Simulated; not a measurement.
# The cost of calculations on CH2FSiZn

CH2FSiZn has 6 atoms, and is taken here with a charge of +1 and with spin multiplicity 1. A run at the PBE0/def2-TZVPD level (189 basis functions) finished in 4.2 s, on 2 threads of an Intel Xeon at 2.7 GHz. Every run below took under ten seconds.

Neighbour distances: Zn–C 2.05 Å, Si–F 1.65 Å, Si–C 1.92 Å, C–H 1.09 to 1.10 Å. Single points, computed with an electronic-structure code. Each one ran with 2 threads of an Arm Neoverse V2.

| Method | Basis | Energy (hartree) | Wall time | Notes |
| --- | --- | --- | --- | --- |
| r²SCAN-D4 | def2-SVP (87 functions) | −2207.19322 | 1.2 s | no search from other starts |
| HF | STO-3G (39 functions) | −2179.35560 | 0.58 s |  |

No cost ratio is given, since the runs differ in settings.

Another geometry was used too. Neighbour distances: Zn–C 2.04 Å, Si–F 1.65 Å, Si–C 1.85 Å, C–H 1.11 Å. Single point, computed with an electronic-structure code. Settings: def2-TZVPD (189 functions). PBE0 took 4.2 s on 2 threads of an Intel Xeon at 2.7 GHz. Result: energy −2207.30585 hartree.

The PBE0/def2-TZVPD run was launched with `dft run input.yaml --threads 2 --pin off --max-ram 4350MiB --events-out events.jsonl --progress --plain --runs-dir runs`.

Each time is the wall time of a single run on a shared host, where other jobs can slow it. The times of the program are those of a development build of December 2026. Unless noted, its times include a search for a lower state from other starts. The results hold for the settings shown, and need not be converged.
